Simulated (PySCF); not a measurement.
# The cost of calculations on C6H12Ge

C6H12Ge (SMILES [GeH3][CH]1C2CCCC12) has 19 atoms, and is taken here as neutral and with spin multiplicity 1. A run at the PBE0/def2-SVP level (176 basis functions) finished in 12 s in PySCF, on 1 thread of an Arm Neoverse V1. Every run below took under a minute.

Neighbour distances: Ge–C 1.95 Å, C–C 1.49 to 1.54 Å, Ge–H 1.50 Å, C–H 1.08 to 1.09 Å. NMR calculation with field gradients, computed with PySCF 2.14.0 (with in-house routines). Settings: pcSseg-1 (203 functions); density fitting; continuum solvent, dichloromethane. mPW1PW91 took 34 s on 1 thread of an Arm Neoverse V1. Result: mean C shielding 162.9 ppm, mean H shielding 29.85 ppm, HOMO–LUMO gap 8.88 eV.

The geometry is the same as above. Single point, run with PySCF 2.14.0 (with in-house routines). Settings: def2-SVP (176 functions); density fitting; continuum solvent, dichloromethane. PBE0 took 12 s on 1 thread of an Arm Neoverse V1. Result: energy −2311.85763 hartree, HOMO–LUMO gap 8.95 eV, dipole 1.25 D.

Each time is the wall time of a single run on a shared host, where other jobs can slow it. The results hold for the settings shown, and need not be converged.
